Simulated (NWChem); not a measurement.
# What HF and B3LYP cost for C2H6KN

C2H6KN has 10 atoms, and is taken here as neutral and with spin multiplicity 1. A run at the B3LYP/6-31G* level (80 basis functions) took 54 s in NWChem, on 1 thread of an Intel Xeon Platinum 8559C (Emerald Rapids). Every run below took under a minute.

Neighbour distances: K–N 2.41 Å, K–C 3.44 Å, C–N 1.43 Å, C–H 1.10 to 1.11 Å. Single points with forces, run with NWChem 7.3.0. Each run used 1 thread of an Intel Xeon Platinum 8559C (Emerald Rapids).
- HF (3-21G, 56 functions): 4.5 s; energy −729.02024 hartree, HOMO–LUMO gap 4.97 eV, dipole 9.76 D
- B3LYP (6-31G*, 80 functions; Cartesian functions): 54 s; energy −734.43744 hartree, HOMO–LUMO gap 1.11 eV, dipole 8.54 D

No ratio is drawn from the two times, since the runs differ in settings.

The B3LYP/6-31G* run was launched with `nwchem job.nw > job.out`.

Each time is the wall time of a single run on a host shared with other jobs, which makes it rough. The results hold for the settings shown, and need not be converged.
